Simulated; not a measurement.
# Ir6 at 8 levels of theory: results, times and hardware

Ir6 has 6 atoms, and is taken here with a charge of −1 and with spin multiplicity 2. A run at the RPA@PBE/def2-TZVPD level (258 basis functions) finished in 44 s, on 4 threads of an Intel Xeon Platinum 8488C (Sapphire Rapids), building on an earlier run. Every run below took under five minutes.

Neighbour distances: Ir–Ir 2.36 to 2.75 Å. Single points, run with an electronic-structure code. Settings: def2-TZVPD (258 functions); unrestricted; no search from other starts; core potential; started from an earlier run. Each one ran with 4 threads of an Intel Xeon Platinum 8488C (Sapphire Rapids).

| Method | Energy (hartree) | Correlation energy (hartree) | Wall time | Notes |
| --- | --- | --- | --- | --- |
| PBE-D4 | −626.60811 | – | 31 s | also forces |
| r²SCAN-D4 | −626.53577 | – | 38 s |  |
| B3LYP-D4 | −626.40382 | – | 2.1 min |  |
| LC-ωPBE | −626.05005 | – | 65 s |  |
| PBE0-D4 | −626.10257 | – | 2.3 min |  |
| PBE-QIDH | −625.03593 | – | 3.0 min | no frozen orbitals |
| MP2 | −623.38300 | −2.72828 | 2.2 min | no frozen orbitals |
| RPA@PBE | −624.15066 | −3.98072 | 44 s | no frozen orbitals |

No ratio to PBE-D4 is drawn for the higher levels, since the runs differ in settings. ⟨S²⟩ of the unrestricted determinant reaches 6.52, against 0.75 for a pure spin state.

The RPA@PBE run was launched with `dft run in.yaml --threads 4 --pin off --events-out ev --progress --plain --max-ram 4787MiB`.

Each time is the wall time of a single run on a host shared with other jobs, which makes it rough. The times of the program are those of a development build of December 2026. The results hold for the settings shown, and need not be converged.
